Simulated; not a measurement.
# What r²SCAN and CCSD(T) cost for C5H6OSi

C5H6OSi (SMILES O=C[SiH]1C=CC=C1) has 13 atoms, and is taken here as neutral and with spin multiplicity 1. A run at the CCSD(T)/def2-SVP level (132 basis functions) took 12 s, on 2 threads of an Intel Xeon 6975P-C (Granite Rapids).

Neighbour distances include: Si–C 1.88 to 1.96 Å, C–O 1.21 Å, C–C 1.37 to 1.48 Å, Si–H 1.50 Å. Single points, computed with an electronic-structure code. Hardware for each run: 2 threads of an Intel Xeon 6975P-C (Granite Rapids).

| Method | Basis | Energy (hartree) | Correlation energy (hartree) | Wall time | Notes |
| --- | --- | --- | --- | --- | --- |
| MP2 | def2-TZVPP (312 functions) | −557.80884 | −1.12851 | 10 s | 11 frozen orbitals |
| CCSD(T) | def2-SVP (132 functions) | −557.28464 | −1.01347 | 12 s | 11 frozen orbitals |

No cost ratio is given, since the runs differ in settings.

Another geometry was used too. Neighbour distances include: Si–C 1.89 to 1.92 Å, C–O 1.20 Å, C–C 1.34 to 1.45 Å, Si–H 1.46 Å. Single point, computed with an electronic-structure code. Settings: def2-SVP (132 functions); no search from other starts. r²SCAN-D4 took 1.9 s on 2 threads of an Intel Xeon 6975P-C (Granite Rapids). Result: energy −558.32245 hartree, HOMO–LUMO gap 3.12 eV.

The CCSD(T)/def2-SVP run was launched with `dft run input.yaml --threads 2 --pin off --max-ram 5220MiB --events-out events.jsonl --progress --plain --runs-dir runs`.

Each time is the wall time of a single run on a host shared with other jobs, which makes it rough. The program was a development build of December 2026, and later builds may differ in speed. Unless noted, its times include a search for a lower state from other starts. Results belong to these settings; their convergence is not shown here.
